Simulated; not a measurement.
# ZrRe at 2 levels of theory: results, times and hardware

The system is a crystal of composition ZrRe. A run at the r²SCAN level (2 atoms, 16×16×16 k mesh) finished in 44 s, on 1 thread of an Intel Xeon Platinum 8375C (Ice Lake). Every run below took under a minute.

Cell: 2 atoms, space group Pm-3m, edges of 3.300 Å, angles of 90°, 17.97 Å³ per atom. Single points with forces, stress, bands on a path, DOS, Bader charges and populations, run with an electronic-structure code. Settings: a 16×16×16 k mesh; no spin polarisation. Each one ran with 1 thread of an Intel Xeon Platinum 8375C (Ice Lake).

| Method | Basis | Gap (eV) | Pressure (GPa) | Wall time | Notes |
| --- | --- | --- | --- | --- | --- |
| PBE | PAW, 420 eV | none | 0.0 | 27 s | also fields on a grid |
| r²SCAN | PAW, 500 eV | none | −1.7 | 44 s |  |

No cost ratio is given, since the runs differ in settings.

The r²SCAN run was launched with `dft run input.yaml --threads 1 --pin off --max-ram 2048MiB --backend cpu --events-out ev --progress --plain --runs-dir out`.

Times are wall-clock times, each measured once on a host shared with other jobs, which makes it rough. The times of the program are those of a development build of December 2026. Results belong to these settings; their convergence is not shown here.
